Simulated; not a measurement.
Al16O23Cl at 3 levels of theory: results, times and hardware

The system is a supercell of composition Al16O23Cl. A run at the HSE06 level (40 atoms, 1×1×1 shifted k mesh) needed 48 s, on 8 threads of an Arm Neoverse V2, building on an earlier run. Every run below took under a minute.

Cell: 40 atoms, edges of 5.181, 10.361 and 10.361 Å, angles of 55.3°, 8.76 Å³ per atom. Single points with forces, computed with an electronic-structure code. Settings: a 1×1×1 shifted k mesh; spin-polarised; total moment held. Each one ran with 8 threads of an Arm Neoverse V2.

Method  Basis                         Gap (eV)  Largest force (eV/Å)  Net moment (μB)  Wall time  Notes
PBE     PAW (an earlier set), 550 eV  0.11      0.007                 1.00             5.1 s
r²SCAN  PAW (an earlier set), 500 eV  0.12      0.163                 1.00             9.2 s
HSE06   PAW (an earlier set), 420 eV  0.59      0.185                 1.00             48 s       started from an earlier run; also populations, field gradients and analysis of states

No ratio to PBE is drawn for r²SCAN or HSE06, since the runs differ in settings. At one k point in this cell, the results of HSE06 may be off.

The HSE06 run was launched with:
    dft run input.yaml --threads 8 --pin off --max-ram 18841MiB --backend cpu --events-out ev --progress --plain --runs-dir out

Times are wall-clock times, each measured once on a host shared with other jobs, which makes it rough. The program was a development build of December 2026, and later builds may differ in speed. With spin, its times can include a search for a lower state. Gaps lie between the cell's highest filled and lowest empty level on the k mesh. The 1×1×1 mesh is coarse, and a denser one would cost more. The results hold for the settings shown, and need not be converged.
